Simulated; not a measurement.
# What PBE and HSE06 cost for Sn3Si

The system is a crystal of composition Sn3Si. A run at the HSE06 level (4 atoms, 4×4×4 k mesh) took 43 s, on 4 threads of an Arm Neoverse V1. Every run below took under a minute.

Cell: 4 atoms, space group R3m, edges of 7.714 Å, angles of 33.5°, 31.21 Å³ per atom. Single points with forces and stress, computed with an electronic-structure code. Settings: no spin polarisation.
- PBE (plane waves to 420 eV with PAW; 4×4×4 mesh): 1.5 s on 4 threads of an Arm Neoverse V1; no gap, pressure 1.8 GPa, largest force 0.217 eV/Å
- r²SCAN (plane waves to 500 eV with PAW; 6×6×6 mesh): 11 s on 2 threads of an Arm Neoverse V2; no gap, pressure 0.0 GPa, largest force 0.002 eV/Å
- HSE06 (plane waves to 420 eV with PAW; 4×4×4 mesh): 43 s on 4 threads of an Arm Neoverse V1; no gap, pressure −0.2 GPa, largest force 0.051 eV/Å

At the same numerical settings on the same kind of machine, HSE06 took about 29 times as long as PBE. No ratio to PBE is drawn for r²SCAN, since the runs differ in hardware and settings.

The HSE06 run was launched with `dft run input.yaml --threads 4 --pin off --max-ram 3686MiB --backend cpu --events-out ev --progress --plain --runs-dir out`.

Times are wall-clock times, each measured once on a host shared with other jobs, which makes it rough. The times of the program are those of a development build of December 2026. Results belong to these settings; their convergence is not shown here.
